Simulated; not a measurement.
# The cost of calculations on C2H9GaSi

C2H9GaSi (SMILES [CH3][Ga]([CH3])[SiH3]) has 13 atoms, and is taken here as neutral and with spin multiplicity 1. A run at the CCSD(T)/def2-TZVPP level (278 basis functions) needed 5.3 min, on 4 threads of an Arm Neoverse V1. Every run below took under ten minutes.

Neighbour distances: Ga–Si 2.43 Å, Ga–C 1.97 Å, Si–H 1.49 Å, C–H 1.09 to 1.10 Å. Single points, computed with an electronic-structure code. Hardware for each run: 4 threads of an Arm Neoverse V1.

| Method | Basis | Energy (hartree) | Correlation energy (hartree) | HOMO–LUMO gap (eV) | Dipole (D) | Wall time | Notes |
| --- | --- | --- | --- | --- | --- | --- | --- |
| LDA | def2-TZVPP (278 functions) | −2291.01645 | – | 3.71 | – | 1.8 s |  |
| revPBE-D4 | def2-TZVPP (278 functions) | −2295.81216 | – | 3.89 | – | 2.9 s |  |
| B97M-V | def2-TZVPP (278 functions) | −2295.57121 | – | 4.17 | – | 13 s |  |
| r²SCAN-D4 | def2-TZVPP (278 functions) | −2295.92363 | – | 4.26 | 1.16 | 6.5 s | also forces |
| HSE06-D4 | def2-TZVPP (278 functions) | −2295.52742 | – | 4.92 | – | 5.0 s |  |
| PBE0-D4 | def2-TZVPP (278 functions) | −2295.54094 | – | 5.68 | – | 4.6 s |  |
| r²SCANh-D4 | def2-TZVPP (278 functions) | −2295.90924 | – | 4.93 | – | 8.0 s |  |
| B2PLYP | def2-TZVPP (278 functions) | −2295.44150 | – | – | – | 8.0 s | 16 frozen orbitals |
| MP2 | def2-QZVPP (543 functions) | −2294.24993 | −1.00271 | – | – | 38 s | 16 frozen orbitals |
| RPA@PBE | def2-TZVPP (278 functions) | −2294.38050 | −1.24943 | – | – | 7.5 s | 16 frozen orbitals |
| CCSD(T) | def2-TZVPP (278 functions) | −2293.99721 | −0.80282 | – | – | 5.3 min | 16 frozen orbitals |

At the same numerical settings on the same kind of machine, B2PLYP/def2-TZVPP took about 4.6 times as long as LDA/def2-TZVPP, RPA@PBE/def2-TZVPP about 4.3 times and CCSD(T)/def2-TZVPP about 180 times. No ratio to LDA/def2-TZVPP is drawn for r²SCAN-D4/def2-TZVPP or MP2/def2-QZVPP, since the runs differ in settings.

The CCSD(T)/def2-TZVPP run was launched with `dft run in.yaml --threads 4 --pin off --events-out ev --progress --plain --max-ram 10444MiB`.

Each time is the wall time of a single run on a host shared with other jobs, which makes it rough. The program was a development build of December 2026, and later builds may differ in speed. Unless noted, its times include a search for a lower state from other starts. Results belong to these settings; their convergence is not shown here.
